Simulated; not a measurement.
# Timings for C2H6BrNSi: LDA, CCSD(T) and more

C2H6BrNSi (SMILES CN(C)[Si]Br) has 11 atoms, and is taken here as neutral and with spin multiplicity 1. A run at the CCSD(T)/def2-TZVPP level (267 basis functions) needed 4.4 min, on 4 threads of an Arm Neoverse V2. Every run below took under five minutes.

Neighbour distances: Si–Br 2.29 Å, Si–N 1.71 Å, C–N 1.44 to 1.45 Å, C–H 1.09 to 1.10 Å. Single points, run with an electronic-structure code. Each run used 4 threads of an Arm Neoverse V2.

| Method | Basis | Energy (hartree) | Correlation energy (hartree) | HOMO–LUMO gap (eV) | Dipole (D) | Wall time | Notes |
| --- | --- | --- | --- | --- | --- | --- | --- |
| LDA | def2-TZVPP (267 functions) | −2992.41897 | – | 3.46 | – | 1.4 s |  |
| BLYP-D4 | def2-TZVPP (267 functions) | −2998.31213 | – | 3.50 | – | 2.3 s |  |
| B97M-V | def2-TZVPP (267 functions) | −2997.78191 | – | 3.89 | – | 11 s |  |
| r²SCAN-D4 | def2-TZVPP (267 functions) | −2998.20529 | – | 3.77 | 3.38 | 6.0 s | also forces |
| HSE06-D4 | def2-TZVPP (267 functions) | −2997.74416 | – | 4.54 | – | 3.9 s |  |
| PBE0-D4 | def2-TZVPP (267 functions) | −2997.75431 | – | 5.31 | – | 3.6 s |  |
| r²SCANh-D4 | def2-TZVPP (267 functions) | −2998.19700 | – | 4.46 | – | 6.5 s |  |
| B2PLYP | def2-TZVPP (267 functions) | −2997.70515 | – | – | – | 7.0 s | 17 frozen orbitals |
| MP2 | def2-QZVPP (510 functions) | −2996.49499 | −1.30390 | – | – | 30 s | 17 frozen orbitals |
| RPA@PBE | def2-TZVPP (267 functions) | −2996.58365 | −1.51901 | – | – | 6.5 s | 17 frozen orbitals |
| CCSD(T) | def2-TZVPP (267 functions) | −2996.14855 | −1.02187 | – | – | 4.4 min | 17 frozen orbitals |

At the same numerical settings on the same kind of machine, B2PLYP/def2-TZVPP took about 5.2 times as long as LDA/def2-TZVPP, RPA@PBE/def2-TZVPP about 4.8 times and CCSD(T)/def2-TZVPP about 190 times. No ratio to LDA/def2-TZVPP is drawn for r²SCAN-D4/def2-TZVPP or MP2/def2-QZVPP, since the runs differ in settings.

The CCSD(T)/def2-TZVPP run was launched with `dft run in.yaml --threads 4 --pin off --events-out ev --progress --plain --max-ram 10444MiB`.

Times are wall-clock times, each measured once on a host shared with other jobs, which makes it rough. The times of the program are those of a development build of December 2026. Unless noted, its times include a search for a lower state from other starts. The results hold for the settings shown, and need not be converged.
